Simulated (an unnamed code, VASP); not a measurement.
# BaWN3: results and run times by method

The system is a crystal of composition BaWN3. A relaxation of cell and atoms at the r²SCAN+rVV10 level (10 atoms, 4×4×4 k mesh) needed 48 s in the unnamed code, on 4 threads of an Arm Neoverse V2.

Starting cell: 10 atoms, space group R-3c, edges of 6.624 Å, angles of 57.5°, 19.36 Å³ per atom. Relaxation of cell and atoms, computed with the unnamed code. Further output: fields on a grid. Settings: plane waves to 500 eV with PAW; a 4×4×4 k mesh; no spin polarisation. r²SCAN+rVV10 took 48 s on 4 threads of an Arm Neoverse V2. Result: relaxed volume 19.88 Å³/atom, no gap.

The cell is the same as at the start above. Single point with forces, stress and fields on a grid, run with VASP 6.6.1. Settings: plane waves to 600 eV with PAW (Ba_sv, N, W_sv); a 4×4×4 k mesh; no spin polarisation; PBEsol, with 1 MPI rank on an AMD EPYC (Zen 5). Result: no gap, pressure 1.5 GPa, largest force 0.117 eV/Å.

The r²SCAN+rVV10 run was launched with `dft run input.yaml --threads 4 --pin off --max-ram 4608MiB --backend cpu --events-out ev --progress --plain --runs-dir out`.

Times are wall-clock times, each measured once on a host shared with other jobs, which makes it rough. The unnamed code was a development build of December 2026, and later builds may differ in speed. The results hold for the settings shown, and need not be converged.
